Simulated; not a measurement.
# C4H16Ga2Sb2 at 6 levels of theory: results, times and hardware

C4H16Ga2Sb2 has 24 atoms, and is taken here as neutral and with spin multiplicity 1. A run at the RPA@PBE/def2-SVP level (252 basis functions) finished in 17 s, on 4 threads of an Arm Neoverse V2, building on an earlier run. Every run below took under five minutes.

Neighbour distances include: Ga–Sb 2.80 to 2.92 Å, Ga–Ga 2.73 Å, Ga–C 1.98 Å, Sb–H 1.71 to 1.72 Å. Single points, run with an electronic-structure code. Settings: no search from other starts; core potential; started from an earlier run. Each one ran with 4 threads of an Arm Neoverse V2.
- PBE-D4 (def2-SVP, 252 functions): 4.7 s; energy −4490.86465 hartree, HOMO–LUMO gap 3.53 eV
- r²SCAN-D4 (def2-TZVP, 416 functions): 19 s; energy −4492.44242 hartree, HOMO–LUMO gap 3.77 eV
- PBE0-D4 (def2-SVP, 252 functions): 9.5 s; energy −4491.01046 hartree, HOMO–LUMO gap 4.97 eV
- B2PLYP (def2-TZVP, 416 functions; 30 frozen orbitals; also forces): 1.9 min; energy −4491.02920 hartree
- MP2 (def2-SVP, 252 functions; 30 frozen orbitals): 11 s; energy −4486.47857 hartree, correlation energy −1.30816 hartree
- RPA@PBE (def2-SVP, 252 functions; 30 frozen orbitals): 17 s; energy −4487.19086 hartree, correlation energy −2.12693 hartree

No ratio to PBE-D4/def2-SVP is drawn for the higher levels, because of different settings or a start from an earlier run.

The RPA@PBE/def2-SVP run was launched with `dft run in.yaml --threads 4 --pin off --events-out ev --progress --plain --max-ram 6963MiB`.

Times are wall-clock times, each measured once on a shared host, where other jobs can slow it. The times of the program are those of a development build of December 2026. The results hold for the settings shown, and need not be converged.
